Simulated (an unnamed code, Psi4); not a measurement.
How long does MP3 take for BH3Cl?

BH3Cl (SMILES [BH3-]Cl) has 5 atoms, and is taken here with a charge of −1 and with spin multiplicity 3, which need not be its ground state. A run at the MP3/cc-pVTZ level (106 basis functions) took 17 s in Psi4, on 1 thread of an Intel Xeon 6975P-C (Granite Rapids).

Neighbour distances: B–Cl 1.87 Å, B–H 1.21 Å. Single points, run with the unnamed code. Settings: STO-3G (17 functions); unrestricted. Each run used 1 thread of an Intel Xeon Platinum 8259CL (Cascade Lake).

Method    Energy (hartree)  Correlation energy (hartree)  Notes
PBE       −480.84146        –
SVWN5     −479.24080        –
r²SCAN    −481.06761        –
HF        −480.19262        –
B3LYP     −481.09575        –
HSE06     −480.90419        –
PBE0      −480.91428        –
B2PLYP    −480.83719        –                             6 frozen orbitals
MP2       −480.22987        −0.03725                      6 frozen orbitals
CCSD(T)   −480.25100        −0.05838                      6 frozen orbitals
CCSDT     −480.25133        −0.05871                      6 frozen orbitals
CCSDT(Q)  −480.25133        −0.05871                      6 frozen orbitals
CCSDTQ    −480.25132        −0.05870                      6 frozen orbitals
full CI   −480.25130        –                             6 frozen orbitals

No ratio to PBE is drawn for the higher levels, because of different settings or searches for a lower state. CCSDTQ lies 0.32 millihartree below CCSD(T).

The geometry is the same as above. Single points, run with Psi4 1.11. Settings: unrestricted.

Method      Basis                    Energy (hartree)  Correlation energy (hartree)  Wall time  Hardware                                        Notes
M06-L       cc-pVTZ (106 functions)  −486.67677        –                             1.7 min    1 thread, Intel Xeon 6975P-C (Granite Rapids)   also forces
HF          cc-pVTZ (106 functions)  −485.71264        –                             27 s       1 thread, Intel Xeon Platinum 8375C (Ice Lake)  also forces
ωB97X-V     cc-pVTZ (106 functions)  −486.59462        –                             2.7 min    1 thread, Intel Xeon 6975P-C (Granite Rapids)
DSD-PBEP86  cc-pVTZ (106 functions)  −486.29719        –                             56 s       1 thread, Intel Xeon 6975P-C (Granite Rapids)   6 frozen orbitals
MP2         cc-pVTZ (106 functions)  −486.04893        −0.33629                      20 s       1 thread, Intel Xeon Platinum 8375C (Ice Lake)  6 frozen orbitals
MP3         cc-pVTZ (106 functions)  −486.08233        −0.36969                      17 s       1 thread, Intel Xeon 6975P-C (Granite Rapids)   6 frozen orbitals
CCSD        DZ (34 functions)        −485.76101        −0.14308                      4.8 s      1 thread, Intel Xeon Platinum 8375C (Ice Lake)  6 frozen orbitals; Cartesian functions

On like hardware and at like settings, DSD-PBEP86/cc-pVTZ took about 0.35 times as long as ωB97X-V/cc-pVTZ, and MP3/cc-pVTZ about 0.10 times. A ratio under one can come from fewer iterations or a quieter host. No ratio to ωB97X-V/cc-pVTZ is drawn for MP2/cc-pVTZ or CCSD/DZ, since the runs differ in hardware and settings. The highest filled level lies above zero in at least one run, where the extra charge is then held only by the finite basis.

The MP3/cc-pVTZ run was launched with:
    python calc.py

Each time is the wall time of a single run on a shared host, where other jobs can slow it. The unnamed code was a development build of December 2026. Results belong to these settings; their convergence is not shown here.
